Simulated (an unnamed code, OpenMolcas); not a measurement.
C6H15N: HF and B3LYP

C6H15N (SMILES CCN(CC)CC) has 22 atoms, and is taken here as neutral and with spin multiplicity 3, which need not be its ground state. A run at the B3LYP-D4/def2-TZVP level (307 basis functions) took 20 s in the unnamed code, on 4 threads of an Arm Neoverse V2.

Neighbour distances: C–N 1.46 Å, C–C 1.52 Å, C–H 1.09 to 1.10 Å. Single point with forces, run with the unnamed code. Settings: def2-TZVP (307 functions); unrestricted. B3LYP-D4 took 20 s on 4 threads of an Arm Neoverse V2. Result: energy −292.33428 hartree, dipole 1.20 D.

Another geometry was used too. Neighbour distances: C–N 1.45 Å, C–C 1.53 Å, C–H 1.09 to 1.10 Å. Single point, computed with OpenMolcas 26.06. Settings: 6-311G** (216 functions); unrestricted; RICD fitting. HF result: energy −290.21095 hartree, dipole 3.66 D.

The B3LYP-D4/def2-TZVP run was launched with:
    dft run input.yaml --threads 4 --pin off --max-ram 11264MiB --backend cpu --events-out ev --progress --plain --runs-dir out

Each time is the wall time of a single run on a host shared with other jobs, which makes it rough. The unnamed code was a development build of December 2026, and later builds may differ in speed. Unless noted, its times include a search for a lower state from other starts. Results belong to these settings; their convergence is not shown here.
